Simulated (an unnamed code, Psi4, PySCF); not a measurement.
# The cost of calculations on C3H9N

C3H9N (SMILES CCNC) has 13 atoms, and is taken here as neutral and with spin multiplicity 1.

Neighbour distances: C–N 1.45 Å, C–C 1.52 Å, N–H 1.01 Å, C–H 1.09 to 1.10 Å. Single points, run with the unnamed code. Each run used 4 threads of an Intel Xeon at 2.5 GHz (Skylake/Cascade Lake).

| Method | Basis | Energy (hartree) | Correlation energy (hartree) | Wall time | Notes |
| --- | --- | --- | --- | --- | --- |
| LDA | def2-TZVPP | −172.94344 | – | 2.2 s |  |
| PBE-D4 | def2-TZVPP | −174.30858 | – | 3.3 s |  |
| r²SCAN-D4 | def2-TZVPP | −174.43474 | – | 5.5 s |  |
| B3LYP-D4 | def2-TZVPP | −174.56672 | – | 4.2 s |  |
| PBE0-D4 | def2-SVP (101 functions) | −174.14212 | – | 1.4 s |  |
| ωB97M-V | def2-TZVPP | −174.44280 | – | 9.8 s |  |
| B2PLYP | def2-TZVPP | −174.38055 | – | 8.6 s | 4 frozen orbitals |
| MP2 | def2-QZVPP (494 functions) | −174.15404 | −0.79848 | 48 s | 4 frozen orbitals |
| CCSD(T) | def2-TZVPP | −174.17187 | −0.82503 | 2.2 min | 4 frozen orbitals |

On like hardware and at like settings, ωB97M-V/def2-TZVPP took about 3.0 times as long as PBE-D4/def2-TZVPP, B2PLYP/def2-TZVPP about 2.6 times and CCSD(T)/def2-TZVPP about 40 times. No ratio to PBE-D4/def2-TZVPP is drawn for PBE0-D4/def2-SVP or MP2/def2-QZVPP, since the runs differ in settings.

Another geometry was used too. Neighbour distances: C–N 1.44 Å, C–C 1.52 Å, N–H 1.02 Å, C–H 1.10 to 1.12 Å. NMR calculations, run with PySCF 2.14.0 (with in-house routines). Settings: pcSseg-2 (270 functions); density fitting. Each one ran with 1 thread of an Arm Neoverse V1.

| Method | Mean C shielding (ppm) | Mean H shielding (ppm) | HOMO–LUMO gap (eV) |
| --- | --- | --- | --- |
| PBE | 141.7 | 29.36 | 4.91 |
| PBE0 | 147.8 | 29.52 | 7.03 |

Another geometry was used too. Neighbour distances: C–N 1.44 to 1.45 Å, C–C 1.51 Å, N–H 1.01 Å, C–H 1.09 to 1.11 Å. Single points, run with Psi4 1.11. Settings: density fitting. Hardware for each run: 2 threads of an Intel Xeon 6975P-C (Granite Rapids).

| Method | Basis | Energy (hartree) | Correlation energy (hartree) | HOMO–LUMO gap (eV) | Dipole (D) | Notes |
| --- | --- | --- | --- | --- | --- | --- |
| PBE-D4 | def2-TZVPP (250 functions) | −174.30994 | – | 5.36 | 0.82 |  |
| r²SCAN-D4 | def2-TZVPP (250 functions) | −174.43627 | – | 6.39 | 0.84 |  |
| B3LYP-D4 | def2-TZVPP (250 functions) | −174.56793 | – | 7.04 | 0.87 |  |
| MP2 | def2-QZVPP (498 functions) | −174.15486 | −0.79750 | – | – | 4 frozen orbitals; density fitting for correlation |
| CCSD(T) | def2-TZVPP (250 functions) | −174.17348 | −0.82484 | – | – | 4 frozen orbitals; density fitting for correlation |

No ratio to PBE-D4/def2-TZVPP is drawn for the higher levels, since the runs differ in settings.

The CCSD(T)/def2-TZVPP (Psi4) run was launched with `psi4 c3h9n.dat c3h9n.out -n 2`.

Each time is the wall time of a single run on a host shared with other jobs, which makes it rough. The times of the unnamed code are those of a development build of December 2026. Unless noted, its times include a search for a lower state from other starts. Results belong to these settings; their convergence is not shown here.
